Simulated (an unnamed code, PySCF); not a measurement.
# C3H2FN3: results and run times by method

C3H2FN3 (SMILES Fc1ccnnn1) has 9 atoms, and is taken here as neutral and with spin multiplicity 1. A run at the MP2/def2-TZVPP level (245 basis functions) needed 8.4 s in the unnamed code, on 2 threads of an Arm Neoverse V1.

Neighbour distances include: C–F 1.32 Å, N–N 1.31 to 1.33 Å, C–N 1.32 to 1.34 Å, C–C 1.39 Å. Single points, run with the unnamed code. Each one ran with 2 threads of an Arm Neoverse V1.
- MP2 (def2-TZVPP, 245 functions; 7 frozen orbitals): 8.4 s; energy −378.90683 hartree, correlation energy −1.29520 hartree
- CCSD(T) (def2-SVP, 108 functions; 7 frozen orbitals): 17 s; energy −378.26639 hartree, correlation energy −1.10570 hartree

No ratio is drawn from the two times, since the runs differ in settings.

Another geometry was used too. Neighbour distances include: C–F 1.31 Å, N–N 1.30 to 1.31 Å, C–N 1.31 to 1.34 Å, C–C 1.38 to 1.39 Å. NMR calculation, run with PySCF 2.14.0 (with in-house routines). Settings: pcSseg-2 (280 functions); density fitting; B3LYP. Result: mean C shielding 30.0 ppm, mean H shielding 23.55 ppm, HOMO–LUMO gap 4.94 eV.

Another geometry was used too. Neighbour distances include: C–F 1.33 Å, N–N 1.28 to 1.29 Å, C–N 1.32 to 1.33 Å, C–C 1.39 Å. Single point, run with the unnamed code. Settings: def2-SVP (108 functions); no search from other starts. r²SCAN-D4 took 2.2 s on 2 threads of an Arm Neoverse V1. Result: energy −379.05485 hartree.

The MP2/def2-TZVPP run was launched with `dft run input.yaml --threads 2 --pin off --max-ram 4350MiB --events-out events.jsonl --progress --plain --runs-dir runs`.

Times are wall-clock times, each measured once on a host shared with other jobs, which makes it rough. The unnamed code was a development build of December 2026, and later builds may differ in speed. Unless noted, its times include a search for a lower state from other starts. The results hold for the settings shown, and need not be converged.
